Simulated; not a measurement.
# CH6BeSeSi: results and run times by method

CH6BeSeSi (SMILES [CH3][Be][Se][SiH3]) has 10 atoms, and is taken here as neutral and with spin multiplicity 1. A run at the CCSD(T)/def2-SVP level (103 basis functions) needed 8.1 s, on 2 threads of an Arm Neoverse V1. Every run below took under ten seconds.

Neighbour distances include: Si–Se 2.29 Å, Be–Se 2.03 Å, Be–C 1.67 Å, Si–H 1.49 to 1.50 Å. Single points, computed with an electronic-structure code. Hardware for each run: 2 threads of an Arm Neoverse V1.
- PBE0 (def2-TZVPD, 213 functions; also forces): 8.1 s; energy −2747.11265 hartree, HOMO–LUMO gap 6.62 eV, dipole 0.80 D
- MP2 (def2-TZVPP, 224 functions; 15 frozen orbitals): 4.8 s; energy −2745.52368 hartree, correlation energy −0.64813 hartree
- CCSD(T) (def2-SVP, 103 functions; 15 frozen orbitals): 8.1 s; energy −2744.98286 hartree, correlation energy −0.57136 hartree

No ratio to PBE0/def2-TZVPD is drawn for MP2/def2-TZVPP or CCSD(T)/def2-SVP, since the runs differ in settings.

Another geometry was used too. Neighbour distances include: Si–Se 2.29 Å, Be–Se 2.00 Å, Be–C 1.72 Å, Si–H 1.45 to 1.46 Å. Single point, computed with an electronic-structure code. Settings: def2-SVP (103 functions); no search from other starts. r²SCAN-D4 took 1.9 s on 2 threads of an Arm Neoverse V1. Result: energy −2747.06044 hartree.

The CCSD(T)/def2-SVP run was launched with `dft run input.yaml --threads 2 --pin off --max-ram 4350MiB --events-out events.jsonl --progress --plain --runs-dir runs`.

Times are wall-clock times, each measured once on a host shared with other jobs, which makes it rough. The times of the program are those of a development build of December 2026. Unless noted, its times include a search for a lower state from other starts. The results hold for the settings shown, and need not be converged.
